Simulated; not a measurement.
# What r²SCAN and RPA@PBE cost for C2H9GeNSi

C2H9GeNSi has 14 atoms, and is taken here as neutral and with spin multiplicity 1. A run at the RPA@PBE/def2-QZVPP level (600 basis functions) finished in 71 s, on 4 threads of an Arm Neoverse V1. Every run below took under five minutes.

Neighbour distances include: Ge–Si 2.71 Å, Ge–N 1.87 Å, Ge–C 1.97 to 1.99 Å, Si–N 1.75 Å. Single points, computed with an electronic-structure code. Hardware for each run: 4 threads of an Arm Neoverse V1.

| Method | Basis | Energy (hartree) | Correlation energy (hartree) | HOMO–LUMO gap (eV) | Dipole (D) | Wall time | Notes |
| --- | --- | --- | --- | --- | --- | --- | --- |
| PBE0 | def2-SVPD (194 functions) | −2501.92369 | – | 6.85 | 1.27 | 6.0 s | also forces |
| MP2 | def2-TZVPP (309 functions) | −2500.77259 | −0.94253 | – | – | 7.5 s | 17 frozen orbitals |
| CCSD(T) | def2-SVP (137 functions) | −2500.16279 | −0.85864 | – | – | 20 s | 17 frozen orbitals |

No ratio to PBE0/def2-SVPD is drawn for MP2/def2-TZVPP or CCSD(T)/def2-SVP, since the runs differ in settings.

Another geometry was used too. Neighbour distances include: Ge–Si 2.73 Å, Ge–N 1.86 Å, Ge–C 1.98 Å, Si–N 1.72 Å. Single point, computed with an electronic-structure code. Settings: def2-QZVPP (600 functions). RPA@PBE (17 frozen orbitals) took 71 s on 4 threads of an Arm Neoverse V1. Result: energy −2501.75743 hartree, correlation energy −1.95547 hartree.

Another geometry was used too. Neighbour distances include: Ge–Si 2.74 Å, Ge–N 1.86 Å, Ge–C 1.98 Å, Si–N 1.72 Å. Single point, run with an electronic-structure code. Settings: def2-SVP (137 functions); no search from other starts. r²SCAN-D4 took 2.1 s on 4 threads of an Arm Neoverse V1. Result: energy −2502.34040 hartree.

The RPA@PBE/def2-QZVPP run was launched with `dft run input.yaml --threads 4 --pin off --max-ram 10800MiB --backend cpu --events-out ev --progress --plain --runs-dir out`.

Times are wall-clock times, each measured once on a shared host, where other jobs can slow it. The program was a development build of December 2026, and later builds may differ in speed. Unless noted, its times include a search for a lower state from other starts. The results hold for the settings shown, and need not be converged.
